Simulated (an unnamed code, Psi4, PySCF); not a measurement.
# The cost of calculations on ICl

ICl (SMILES ClI) has 2 atoms, and is taken here as neutral and with spin multiplicity 1. A run at the CCSD(T)/def2-QZVPP level (152 basis functions) finished in 3.0 s in the unnamed code, on one NVIDIA H100 GPU and 2 threads of an AMD EPYC 7R13 (Zen 3).

Neighbour distances: I–Cl 2.31 Å. Single points, run with the unnamed code.

| Method | Basis | Energy (hartree) | Correlation energy (hartree) | HOMO–LUMO gap (eV) | Dipole (D) | Wall time | Hardware | Notes |
| --- | --- | --- | --- | --- | --- | --- | --- | --- |
| BLYP-D4 | def2-TZVPP (92 functions) | −757.86836 | – | 2.23 | – | 0.79 s | 2 threads, AMD EPYC 7R13 (Zen 3) | core potential |
| revPBE-D4 | def2-TZVPP (92 functions) | −757.88085 | – | 2.31 | – | 0.94 s | 2 threads, AMD EPYC 7R13 (Zen 3) | core potential |
| B97M-V | def2-TZVPP (92 functions) | −757.78141 | – | 2.88 | – | 2.3 s | 2 threads, AMD EPYC 7R13 (Zen 3) | core potential |
| r²SCAN-D4 | def2-TZVPP (92 functions) | −758.00051 | – | 2.63 | 1.09 | 1.7 s | 2 threads, AMD EPYC 7R13 (Zen 3) | core potential; also forces |
| HF | def2-TZVP (87 functions) | −756.16562 | – | 10.62 | – | 1.8 s | 1 thread, Arm Neoverse V2 | core potential |
| CAM-B3LYP-D4 | def2-TZVPP (92 functions) | −757.93529 | – | 6.77 | – | 1.3 s | 2 threads, AMD EPYC 7R13 (Zen 3) | core potential |
| HSE06-D4 | def2-TZVPP (92 functions) | −757.77088 | – | 3.60 | – | 1.2 s | 2 threads, AMD EPYC 7R13 (Zen 3) | core potential |
| PBE0-D4 | def2-TZVPP (92 functions) | −757.78006 | – | 4.38 | – | 1.0 s | 2 threads, AMD EPYC 7R13 (Zen 3) | core potential |
| B2PLYP | def2-TZVPP (92 functions) | −757.61940 | – | – | – | 1.8 s | 2 threads, AMD EPYC 7R13 (Zen 3) | 9 frozen orbitals; core potential |
| MP2 | def2-TZVP (87 functions) | −756.48855 | −0.32293 | – | – | 1.2 s | 1 thread, Arm Neoverse V1 | 14 frozen orbitals; core potential |
| RPA@PBE | def2-TZVPP (92 functions) | −757.06640 | −0.92354 | – | – | 1.1 s | 2 threads, AMD EPYC 7R13 (Zen 3) | 9 frozen orbitals; core potential |
| CCSD(T) | def2-TZVPP (92 functions) | −756.85601 | −0.69034 | – | – | 2.5 s | 2 threads, AMD EPYC 7R13 (Zen 3) | 9 frozen orbitals; core potential |
| CCSD(T) | def2-QZVPP (152 functions) | −757.04865 | −0.86727 | – | – | 3.0 s | 1 × NVIDIA H100 + 2 threads, AMD EPYC 7R13 (Zen 3) | 9 frozen orbitals; core potential |
| CCSDT | STO-3G (36 functions) | −7305.28989 | −0.02129 | – | – | 0.24 s | 1 thread, AMD EPYC 9R45 (Zen 5) | 23 frozen orbitals |
| CCSDT(Q) | STO-3G (36 functions) | −7305.28989 | −0.02129 | – | – | 0.32 s | 1 thread, AMD EPYC 9R45 (Zen 5) | 23 frozen orbitals |
| CCSDTQ | STO-3G (36 functions) | −7305.28989 | −0.02129 | – | – | 6.6 s | 1 thread, AMD EPYC 9R45 (Zen 5) | 23 frozen orbitals |
| full CI | STO-3G (36 functions) | −7305.28989 | – | – | – | 0.20 s | 1 thread, AMD EPYC 9R45 (Zen 5) | 23 frozen orbitals |

No ratio to BLYP-D4/def2-TZVPP is drawn for the higher levels, because of different hardware or settings or a very short run.

Neighbour distances at the start: I–Cl 2.31 Å. Geometry optimisations, computed with the unnamed code. Settings: def2-TZVPP (92 functions); core potential.

| Method | Energy (hartree) | Correlation energy (hartree) | Dipole (D) | Wall time | Hardware | Notes |
| --- | --- | --- | --- | --- | --- | --- |
| PBE-D4 | −757.72214 | – | 1.11 | 2.6 s | 2 threads, Arm Neoverse V2 |  |
| r²SCAN-D4 | −758.00057 | – | 1.12 | 5.6 s | 2 threads, Arm Neoverse V2 |  |
| B3LYP-D4 | −758.03096 | – | 1.21 | 3.4 s | 2 threads, Arm Neoverse V2 |  |
| B2PLYP | −757.61950 | – | – | 11 s | 2 threads, Arm Neoverse V2 | 9 frozen orbitals |
| MP2 | −756.84761 | −0.68193 | – | 21 s | 1 thread, Arm Neoverse N1 | 9 frozen orbitals |
| CCSD(T) | −756.85612 | −0.69058 | – | 1.8 min | 4 threads, Intel Xeon at 2.5 GHz (Skylake/Cascade Lake) | 9 frozen orbitals |

No ratio to PBE-D4 is drawn for the higher levels, because of different hardware or settings or possibly different numbers of steps.

Neighbour distances: I–Cl 2.31 Å. Single points, run with Psi4 1.11. Settings: def2-TZVP (87 functions); core potential.

| Method | Energy (hartree) | Correlation energy (hartree) | HOMO–LUMO gap (eV) | Dipole (D) | Hardware | Notes |
| --- | --- | --- | --- | --- | --- | --- |
| BLYP | −757.86490 | – | 2.23 | 1.07 | 1 thread, AMD EPYC 9R45 (Zen 5) |  |
| TPSS | −757.82880 | – | 2.46 | 1.07 | 1 thread, AMD EPYC 9R45 (Zen 5) |  |
| HF | −756.16562 | – | 10.62 | 1.32 | 1 thread, Intel Xeon Platinum 8259CL (Cascade Lake) |  |
| ωB97M-V | −757.87643 | – | 8.65 | 1.21 | 1 thread, AMD EPYC 9R45 (Zen 5) |  |
| DSD-PBEP86 | −757.29135 | – | – | – | 1 thread, AMD EPYC 9R45 (Zen 5) | 9 frozen orbitals; density fitting for correlation |
| MP2 | −756.84424 | −0.67862 | – | – | 1 thread, Intel Xeon Platinum 8259CL (Cascade Lake) | 9 frozen orbitals |
| MP3 | −756.82701 | −0.66139 | – | – | 1 thread, AMD EPYC 9R45 (Zen 5) | 9 frozen orbitals |
| CCSD(T) | −756.85320 | −0.68758 | – | – | 1 thread, AMD EPYC 7R43 (Zen 3) | 9 frozen orbitals |

MP2 gives 99 % of the correlation energy of CCSD(T).

Another geometry was used too. Neighbour distances: I–Cl 2.36 Å. Single points, run with PySCF 2.14.0 (with in-house routines). Settings: def2-TZVP (87 functions); density fitting; core potential.

| Method | Energy (hartree) | HOMO–LUMO gap (eV) | Dipole (D) | Hardware |
| --- | --- | --- | --- | --- |
| PBE-D3(BJ) | −757.72183 | 2.10 | 1.15 | 1 thread, AMD EPYC 7B13 (Zen 3) |
| r²SCAN-D3(BJ) | −758.00035 | 2.44 | 1.19 | 1 thread, Intel Xeon Platinum 8581C (Emerald Rapids) |
| HF | −756.16487 | 10.43 | 1.45 | 1 thread, AMD EPYC 7B13 (Zen 3) |
| PBE0-D3(BJ) | −757.77945 | 4.19 | 1.24 | 1 thread, AMD EPYC 7B13 (Zen 3) |

No ratio to PBE-D3(BJ) is drawn for r²SCAN-D3(BJ) or PBE0-D3(BJ), because of different hardware or settings or a very short run.

The CCSD(T)/def2-QZVPP run was launched with `dft run in.yaml --threads 2 --pin off --events-out ev --progress --plain --max-ram 20480MiB --backend cuda --devices 0, --max-vram 18GiB`.

Times are wall-clock times, each measured once on a shared host, where other jobs can slow it. Other jobs may have used the GPU too. The times of the unnamed code are those of a development build of December 2026. Unless noted, its times include a search for a lower state from other starts. The results hold for the settings shown, and need not be converged.
